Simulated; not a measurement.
# Timings for InSi47C47: PBE, HSE06 and more

The system is a supercell of composition InSi47C47. A run at the HSE06 level (95 atoms, 1×1×1 shifted k mesh) finished in 6.1 min, on 8 threads of an Intel Xeon Platinum 8375C (Ice Lake), building on an earlier run. Every run below took under ten minutes.

Cell: 95 atoms, edges of 10.718, 10.718 and 10.129 Å, angles of 90°, 90° and 120°, 10.61 Å³ per atom. Single points with forces, run with an electronic-structure code. Settings: a 1×1×1 shifted k mesh; spin-polarised; total moment held. Each run used 8 threads of an Intel Xeon Platinum 8375C (Ice Lake).
- PBE (plane waves to 420 eV with PAW (an earlier set); started from an earlier run): 12 s; gap 0.48 eV, largest force 0.030 eV/Å, net moment 1.00 μB
- r²SCAN (plane waves to 500 eV with PAW (an earlier set)): 49 s; gap 0.68 eV, largest force 0.138 eV/Å, net moment 1.00 μB
- HSE06 (plane waves to 420 eV with PAW (an earlier set); started from an earlier run; also populations, field gradients and analysis of states): 6.1 min; largest force 0.333 eV/Å

No ratio to PBE is drawn for r²SCAN or HSE06, since the runs differ in settings. At one k point in this cell, the results of HSE06 may be off.

Cell: 95 atoms, edges of 10.718, 10.718 and 10.129 Å, angles of 90°, 90° and 120°, 10.61 Å³ per atom. Its atoms' positions may differ from those above. Single points with forces, computed with an electronic-structure code. Settings: a 1×1×1 shifted k mesh; spin-polarised; total moment held. Each one ran with one NVIDIA H100 GPU and 4 threads of an AMD EPYC 7R13 (Zen 3).
- r²SCAN (plane waves to 500 eV with PAW (an earlier set)): 3.7 s; gap 0.62 eV, largest force 0.126 eV/Å, net moment 1.00 μB
- HSE06 (plane waves to 420 eV with PAW (an earlier set)): 21 s; largest force 0.333 eV/Å

No cost ratio is given, since the runs differ in settings. At one k point in this cell, the results of HSE06 may be off.

The HSE06 (CPU) run was launched with `dft run input.yaml --threads 8 --pin off --max-ram 19783MiB --backend cpu --events-out ev --progress --plain --runs-dir out`.

Times are wall-clock times, each measured once on a host shared with other jobs, which makes it rough. Other jobs may have used the GPU too. The program was a development build of December 2026, and later builds may differ in speed. With spin, its times can include a search for a lower state. Gaps lie between the cell's highest filled and lowest empty level on the k mesh. The results hold for the settings shown, and need not be converged.
